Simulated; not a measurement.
# MgGa47N48: results and run times by method

The system is a supercell of composition MgGa47N48 with a charge of −2 per cell. A run at the r²SCAN level (96 atoms, 1×1×1 shifted k mesh) needed 10 s, on one NVIDIA H100 GPU and 11 threads of an AMD EPYC 7R13 (Zen 3).

Cell: 96 atoms, edges of 9.548, 11.025 and 10.371 Å, angles of 90°, 11.37 Å³ per atom. Single point with forces, populations and analysis of states, run with an electronic-structure code. Settings: plane waves to 500 eV with PAW; a 1×1×1 shifted k mesh; spin-polarised; symmetry off. r²SCAN took 10 s on one NVIDIA H100 GPU and 11 threads of an AMD EPYC 7R13 (Zen 3). Result: gap 0.03 eV, largest force 0.036 eV/Å, net moment 0.61 μB.

Starting cell: 96 atoms, edges of 9.548, 11.025 and 10.371 Å, angles of 90°, 11.37 Å³ per atom. Its atoms' positions may differ from those above. Relaxation of the atoms, computed with an electronic-structure code. Further output: populations. Settings: plane waves to 420 eV with PAW; a 1×1×1 shifted k mesh; spin-polarised; symmetry off. PBEsol took 5.7 s on one NVIDIA GB200 GPU and 8 threads of an Arm Neoverse V2. Result: no gap.

The r²SCAN run was launched with `dft run in.yaml --threads 11 --pin off --max-ram 112100MiB --runs-dir r --events-out ev --progress --plain --backend cuda --devices 0, --max-vram 75GiB`.

Each time is the wall time of a single run on a host shared with other jobs, which makes it rough. Other jobs may have used the GPU too. The times of the program are those of a development build of December 2026. With spin, its times can include a search for a lower state. Gaps lie between the cell's highest filled and lowest empty level on the k mesh. The 1×1×1 mesh is coarse, and a denser one would cost more. Some runs may not have reached the lowest state. The results hold for the settings shown, and need not be converged.
